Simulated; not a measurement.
# C2H4OSn at 11 levels of theory: results, times and hardware

C2H4OSn has 8 atoms, and is taken here as neutral and with spin multiplicity 1. A run at the CCSD(T)/def2-TZVPP level (199 basis functions) finished in 2.3 min, on 2 threads of an Arm Neoverse V2.

Neighbour distances include: Sn–C 2.10 Å, C–O 1.30 Å, C–C 1.31 Å, Sn–H 1.70 Å. Single points, computed with an electronic-structure code. Settings: core potential. Each one ran with 2 threads of an Arm Neoverse V2.

| Method | Basis | Energy (hartree) | Correlation energy (hartree) | HOMO–LUMO gap (eV) | Dipole (D) | Wall time | Notes |
| --- | --- | --- | --- | --- | --- | --- | --- |
| LDA | def2-TZVPP (199 functions) | −366.42682 | – | 2.16 | – | 1.4 s |  |
| revPBE-D4 | def2-TZVPP (199 functions) | −368.05974 | – | 2.30 | – | 2.2 s |  |
| B97M-V | def2-TZVPP (199 functions) | −368.02156 | – | 2.92 | – | 11 s |  |
| r²SCAN-D4 | def2-TZVPP (199 functions) | −368.03175 | – | 2.71 | 2.12 | 5.5 s | also forces |
| CAM-B3LYP-D4 | def2-TZVPP (199 functions) | −367.94719 | – | 7.12 | – | 3.6 s |  |
| HSE06-D4 | def2-TZVPP (199 functions) | −367.85193 | – | 3.82 | – | 3.5 s |  |
| PBE0-D4 | def2-TZVPP (199 functions) | −367.86170 | – | 4.61 | – | 3.1 s |  |
| B2PLYP | def2-TZVPP (199 functions) | −367.70475 | – | – | – | 7.0 s | 7 frozen orbitals |
| MP2 | def2-QZVPP (373 functions) | −367.29303 | −1.12905 | – | – | 24 s | 7 frozen orbitals |
| RPA@PBE | def2-TZVPP (199 functions) | −367.45689 | −1.36850 | – | – | 6.0 s | 7 frozen orbitals |
| CCSD(T) | def2-TZVPP (199 functions) | −367.09163 | −0.93648 | – | – | 2.3 min | 7 frozen orbitals |

At the same numerical settings on the same kind of machine, B2PLYP/def2-TZVPP took about 5.0 times as long as LDA/def2-TZVPP, RPA@PBE/def2-TZVPP about 4.3 times and CCSD(T)/def2-TZVPP about 100 times. No ratio to LDA/def2-TZVPP is drawn for r²SCAN-D4/def2-TZVPP or MP2/def2-QZVPP, since the runs differ in settings.

The CCSD(T)/def2-TZVPP run was launched with `dft run in.yaml --threads 2 --pin off --events-out ev --progress --plain --max-ram 4352MiB`.

Times are wall-clock times, each measured once on a host shared with other jobs, which makes it rough. The program was a development build of December 2026, and later builds may differ in speed. Unless noted, its times include a search for a lower state from other starts. The results hold for the settings shown, and need not be converged.
